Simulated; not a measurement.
CH2BClF2 at 2 levels of theory: results, times and hardware

CH2BClF2 (SMILES FB(F)CCl) has 7 atoms, and is taken here as neutral and with spin multiplicity 3, which need not be its ground state. A run at the PBE0/def2-TZVPD level (218 basis functions) needed 28 s, on 1 thread of an Intel Xeon 6975P-C (Granite Rapids). Every run below took under a minute.

Neighbour distances: C–Cl 1.80 Å, B–F 1.31 to 1.32 Å, B–C 1.57 Å, C–H 1.10 Å. Single point, computed with an electronic-structure code. Settings: def2-TZVPD (218 functions); unrestricted. PBE0 took 28 s on 1 thread of an Intel Xeon 6975P-C (Granite Rapids). Result: energy −723.65006 hartree.

Another geometry was used too. Neighbour distances: C–Cl 1.79 Å, B–F 1.31 to 1.32 Å, B–C 1.58 Å, C–H 1.09 Å. Single point, computed with an electronic-structure code. Settings: def2-SVP (84 functions); unrestricted; no search from other starts. r²SCAN-D4 took 2.7 s on 1 thread of an Intel Xeon 6975P-C (Granite Rapids). Result: energy −723.42620 hartree.

The PBE0/def2-TZVPD run was launched with:
    dft run input.yaml --threads 1 --pin off --max-ram 2610MiB --events-out events.jsonl --progress --plain --runs-dir runs

Each time is the wall time of a single run on a host shared with other jobs, which makes it rough. The program was a development build of December 2026, and later builds may differ in speed. Unless noted, its times include a search for a lower state from other starts. The results hold for the settings shown, and need not be converged.
